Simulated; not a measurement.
# Timings for B9: PBE, PBE0 and more

B9 has 9 atoms, and is taken here with a charge of −1 and with spin multiplicity 1. A run at the PBE0-D4/def2-TZVPD level (333 basis functions) took 7.0 s, on 4 threads of an Arm Neoverse V2. Every run below took under ten seconds.

Neighbour distances: B–B 1.53 to 1.98 Å. Single points, run with an electronic-structure code. Settings: def2-TZVPD (333 functions); no search from other starts. Each run used 4 threads of an Arm Neoverse V2.

| Method | Energy (hartree) | HOMO–LUMO gap (eV) | Wall time | Notes |
| --- | --- | --- | --- | --- |
| PBE-D4 | −223.21955 | 2.34 | 4.8 s | started from an earlier run |
| r²SCAN-D4 | −223.41233 | 2.64 | 8.5 s | started from an earlier run |
| PBE0-D4 | −223.24147 | 3.75 | 7.0 s |  |

No ratio to PBE-D4 is drawn for r²SCAN-D4 or PBE0-D4, because of different settings or a start from an earlier run.

The PBE0-D4 run was launched with `dft run in.yaml --threads 4 --pin off --events-out ev --progress --plain --max-ram 4787MiB`.

Each time is the wall time of a single run on a host shared with other jobs, which makes it rough. The program was a development build of December 2026, and later builds may differ in speed. Results belong to these settings; their convergence is not shown here.
